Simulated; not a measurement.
# How long does CCSD(T) take for C8H10O?

C8H10O (SMILES Cc1cc(C)cc(O)c1) has 19 atoms, and is taken here as neutral and with spin multiplicity 1. A run at the CCSD(T)/def2-TZVPP level (419 basis functions) took 30 s, on one NVIDIA H100 GPU and 2 threads of an AMD EPYC 7R13 (Zen 3).

Neighbour distances: C–O 1.36 Å, C–C 1.39 to 1.50 Å, O–H 0.96 Å, C–H 1.08 to 1.09 Å. Single points, computed with an electronic-structure code. Each run used one NVIDIA H100 GPU and 2 threads of an AMD EPYC 7R13 (Zen 3).

| Method | Basis | Energy (hartree) | Correlation energy (hartree) | HOMO–LUMO gap (eV) | Dipole (D) | Wall time | Notes |
| --- | --- | --- | --- | --- | --- | --- | --- |
| LDA | def2-TZVPP (419 functions) | −382.83594 | – | 4.28 | – | 3.0 s |  |
| BLYP-D4 | def2-TZVPP (419 functions) | −386.12971 | – | 4.30 | – | 3.2 s |  |
| B97M-V | def2-TZVPP (419 functions) | −386.25106 | – | 4.73 | – | 3.7 s |  |
| r²SCAN-D4 | def2-TZVPP (419 functions) | −386.03655 | – | 4.68 | 1.29 | 3.9 s | also forces |
| CAM-B3LYP-D4 | def2-TZVPP (419 functions) | −386.06455 | – | 8.50 | – | 5.0 s |  |
| HSE06-D4 | def2-TZVPP (419 functions) | −385.78934 | – | 5.46 | – | 2.6 s |  |
| PBE0-D4 | def2-TZVPP (419 functions) | −385.81196 | – | 6.23 | – | 2.7 s |  |
| PBE-QIDH | def2-TZVPP (419 functions) | −385.73609 | – | – | – | 4.7 s | 9 frozen orbitals |
| MP2 | def2-QZVPP (813 functions) | −385.43241 | −1.63328 | – | – | 8.5 s | 9 frozen orbitals |
| RPA@PBE | def2-TZVPP (419 functions) | −386.13766 | −2.43721 | – | – | 4.5 s | 9 frozen orbitals |
| CCSD(T) | def2-TZVPP (419 functions) | −385.43144 | −1.64887 | – | – | 30 s | 9 frozen orbitals |

No ratio to LDA/def2-TZVPP is drawn for the higher levels, because of different settings or a GPU on a shared host.

The CCSD(T)/def2-TZVPP run was launched with `dft run in.yaml --threads 2 --pin off --events-out ev --progress --plain --max-ram 22528MiB --backend cuda --devices 0, --max-vram 18GiB`.

Times are wall-clock times, each measured once on a shared host, where other jobs can slow it. Other jobs may have used the GPU too. The times of the program are those of a development build of December 2026. Unless noted, its times include a search for a lower state from other starts. Results belong to these settings; their convergence is not shown here.
